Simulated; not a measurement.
Timings for NaAlF4: PBE, CCSD(T) and more

NaAlF4 has 6 atoms, and is taken here as neutral and with spin multiplicity 1. A run at the CCSD(T)/def2-TZVPP level (198 basis functions) finished in 27 s, on 4 threads of an Intel Xeon 6975P-C (Granite Rapids), building on an earlier run.

Neighbour distances: Na–Al 2.90 Å, Al–F 1.67 to 1.75 Å, Na–F 2.11 Å. Single points, run with an electronic-structure code. Settings: no search from other starts. Each run used 4 threads of an Intel Xeon 6975P-C (Granite Rapids).

Method     Basis                       Energy (hartree)  Correlation energy (hartree)  HOMO–LUMO gap (eV)  Dipole (D)  Wall time  Notes
BLYP-D4    def2-TZVP (193 functions)   −804.66619        –                             5.36                –           1.1 s      started from an earlier run
PBE-D4     def2-TZVP (193 functions)   −804.04440        –                             5.57                9.62        1.1 s      started from an earlier run; also forces
B97M-V     def2-TZVP (193 functions)   −804.43382        –                             6.43                –           2.7 s      started from an earlier run
r²SCAN-D4  def2-TZVP (193 functions)   −804.46777        –                             6.84                –           1.4 s      started from an earlier run
HF         STO-3G (38 functions)       −791.28599        –                             18.51               –           0.10 s
PBE0-D4    def2-TZVP (193 functions)   −804.08112        –                             8.22                –           1.3 s      started from an earlier run
MP2        def2-TZVP (193 functions)   −803.37669        −1.25953                      –                   –           1.2 s      10 frozen orbitals; started from an earlier run
RPA@PBE    def2-TZVP (193 functions)   −803.90432        −1.85312                      –                   –           2.2 s      10 frozen orbitals; started from an earlier run
CCSD(T)    def2-TZVPP (198 functions)  −803.41225        −1.29489                      –                   –           27 s       10 frozen orbitals; started from an earlier run

No ratio to PBE-D4/def2-TZVP is drawn for the higher levels, since the runs differ in settings.

The CCSD(T)/def2-TZVPP run was launched with:
    dft run in.yaml --threads 4 --pin off --events-out ev --progress --plain --max-ram 8704MiB

Times are wall-clock times, each measured once on a shared host, where other jobs can slow it. The program was a development build of December 2026, and later builds may differ in speed. The results hold for the settings shown, and need not be converged.
